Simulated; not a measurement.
# How long does PBE0 take for C4H6Cl4GeN2?

C4H6Cl4GeN2 has 17 atoms, and is taken here with a charge of +1 and with spin multiplicity 2. A run at the PBE0-D4/def2-TZVP level (418 basis functions) finished in 46 s, on 4 threads of an Arm Neoverse V1. Every run below took under five minutes.

Neighbour distances include: Ge–Cl 2.25 Å, Ge–N 2.13 Å, C–N 1.16 Å, C–C 1.45 Å. Single points, run with an electronic-structure code. Settings: def2-TZVP (418 functions); unrestricted; no search from other starts. Each one ran with 4 threads of an Arm Neoverse V1.

| Method | Energy (hartree) | Wall time | Notes |
| --- | --- | --- | --- |
| PBE-D4 | −4181.95038 | 18 s | started from an earlier run |
| B97M-V | −4182.43795 | 71 s | started from an earlier run |
| PBE0-D4 | −4182.13403 | 46 s |  |

No ratio to PBE-D4 is drawn for B97M-V or PBE0-D4, because of different settings or a start from an earlier run.

The PBE0-D4 run was launched with `dft run in.yaml --threads 4 --pin off --events-out ev --progress --plain --max-ram 6963MiB`.

Each time is the wall time of a single run on a host shared with other jobs, which makes it rough. The program was a development build of December 2026, and later builds may differ in speed. Results belong to these settings; their convergence is not shown here.
